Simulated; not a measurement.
Timings for C3H7FO2: PBE, CCSD(T) and more

C3H7FO2 (SMILES CC(O)(F)CO) has 13 atoms, and is taken here as neutral and with spin multiplicity 1. A run at the CCSD(T)/def2-TZVPP level (284 basis functions) needed 7.5 s, on one NVIDIA H100 GPU and 2 threads of an AMD EPYC 7R13 (Zen 3). Every run below took under ten seconds.

Neighbour distances include: C–F 1.39 Å, C–O 1.38 to 1.40 Å, C–C 1.51 to 1.52 Å, O–H 0.96 Å. Single points, computed with an electronic-structure code. Each one ran with one NVIDIA H100 GPU and 2 threads of an AMD EPYC 7R13 (Zen 3).

Method     Basis                       Energy (hartree)  Correlation energy (hartree)  HOMO–LUMO gap (eV)  Dipole (D)  Wall time  Notes
PBE-D4     def2-TZVPP (284 functions)  −368.58215        –                             6.18                1.86        3.9 s      also forces
r²SCAN-D4  def2-TZVPP (284 functions)  −368.80415        –                             7.26                1.90        4.9 s      also forces
PBE0-D4    def2-TZVPP (284 functions)  −368.59773        –                             8.73                –           4.0 s
ωB97M-V    def2-TZVPP (284 functions)  −368.86022        –                             12.60               1.92        3.2 s      also forces
ωB97X-V    def2-TZVPP (284 functions)  −368.87335        –                             13.13               –           3.4 s
B2PLYP     def2-TZVPP (284 functions)  −368.72707        –                             –                   –           2.8 s      6 frozen orbitals
MP2        def2-QZVPP (552 functions)  −368.36305        −1.34056                      –                   –           6.5 s      6 frozen orbitals
CCSD(T)    def2-TZVPP (284 functions)  −368.32807        −1.32219                      –                   –           7.5 s      6 frozen orbitals

No ratio to PBE-D4/def2-TZVPP is drawn for the higher levels, because of different settings or a GPU on a shared host. A busy host probably lengthened these runs.

The CCSD(T)/def2-TZVPP run was launched with:
    dft run in.yaml --threads 2 --pin off --events-out ev --progress --plain --max-ram 22528MiB --backend cuda --devices 0, --max-vram 18GiB

Each time is the wall time of a single run on a host shared with other jobs, which makes it rough. Other jobs may have used the GPU too. The program was a development build of December 2026, and later builds may differ in speed. Unless noted, its times include a search for a lower state from other starts. Results belong to these settings; their convergence is not shown here.
